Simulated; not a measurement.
# TiGa3: results and run times by method

The system is a crystal of composition TiGa3. A relaxation of cell and atoms at the r²SCAN level (4 atoms, 10×10×10 k mesh) needed 46 s, on 1 thread of an Intel Xeon Platinum 8375C (Ice Lake). Every run below took under a minute.

Starting cell: 4 atoms, space group Pm-3m, edges of 3.971 Å, angles of 90°, 15.65 Å³ per atom. Relaxation of cell and atoms, run with an electronic-structure code. Settings: plane waves to 500 eV with PAW; a 10×10×10 k mesh; no spin polarisation. r²SCAN took 46 s on 1 thread of an Intel Xeon Platinum 8375C (Ice Lake). Result: relaxed volume 15.42 Å³/atom, no gap.

Another cell: 4 atoms, space group Pm-3m, edges of 4.000 Å, angles of 90°, 16.00 Å³ per atom. Single point with forces and stress, computed with an electronic-structure code. Settings: plane waves to 420 eV with PAW; a 4×4×4 k mesh; no spin polarisation. PBE took 0.50 s on 1 thread of an AMD EPYC 9R45 (Zen 5). Result: no gap, pressure −0.2 GPa.

The r²SCAN run was launched with `dft run input.yaml --threads 1 --pin off --max-ram 2560MiB --backend cpu --events-out ev --progress --plain --runs-dir out`.

Each time is the wall time of a single run on a shared host, where other jobs can slow it. The program was a development build of December 2026, and later builds may differ in speed. The results hold for the settings shown, and need not be converged.
